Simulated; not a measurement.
What PBE and r²SCAN cost for Ca3CrSe4

The system is a crystal of composition Ca3CrSe4. A run at the r²SCAN level (8 atoms, 6×6×8 k mesh) needed 6.6 min, on 1 thread of an Intel Xeon at 2.7 GHz.

Cell: 8 atoms, space group Cmmm, edges of 7.067, 7.067 and 4.159 Å, angles of 90°, 90° and 109°, 24.55 Å³ per atom. Single points with forces, stress and populations, computed with an electronic-structure code. Settings: a 6×6×8 k mesh; spin-polarised. Hardware for each run: 1 thread of an Intel Xeon at 2.7 GHz.

Method  Basis        Gap (eV)  Pressure (GPa)  Largest force (eV/Å)  Net moment (μB)  Wall time  Notes
PBE     PAW, 420 eV  none      0.0             0.003                 4.00             7.4 min    also bands on a path, DOS, Bader charges and fields on a grid
r²SCAN  PAW, 500 eV  none      −0.4            0.194                 4.00             6.6 min

No ratio is drawn from the two times, since the runs differ in settings.

The r²SCAN run was launched with:
    dft run input.yaml --threads 1 --pin off --max-ram 2560MiB --backend cpu --events-out ev --progress --plain --runs-dir out

Times are wall-clock times, each measured once on a host shared with other jobs, which makes it rough. The times of the program are those of a development build of December 2026. With spin, its times can include a search for a lower state. Some runs may not have reached the lowest state. Results belong to these settings; their convergence is not shown here.
